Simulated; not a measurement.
# What HF and r²SCAN cost for C2H3FZn

C2H3FZn has 7 atoms, and is taken here as neutral and with spin multiplicity 1. A run at the r²SCAN-D4/def2-SVP level (88 basis functions) took 4.2 s, on 2 threads of an AMD EPYC (Zen 3). Every run below took under ten seconds.

Neighbour distances include: Zn–F 1.69 Å, Zn–C 2.47 Å, C–C 1.20 Å, Zn–H 1.45 Å. Single points, run with an electronic-structure code. Each one ran with 2 threads of an AMD EPYC (Zen 3).

| Method | Basis | Energy (hartree) | Wall time | Notes |
| --- | --- | --- | --- | --- |
| r²SCAN-D4 | def2-SVP (88 functions) | −1956.67517 | 4.2 s | no search from other starts |
| HF | STO-3G (36 functions) | −1931.64010 | 3.3 s |  |

No cost ratio is given, since the runs differ in settings.

The r²SCAN-D4/def2-SVP run was launched with `dft run input.yaml --threads 2 --pin off --max-ram 4350MiB --events-out events.jsonl --progress --plain --runs-dir runs`.

Each time is the wall time of a single run on a host shared with other jobs, which makes it rough. The program was a development build of December 2026, and later builds may differ in speed. Unless noted, its times include a search for a lower state from other starts. The results hold for the settings shown, and need not be converged.
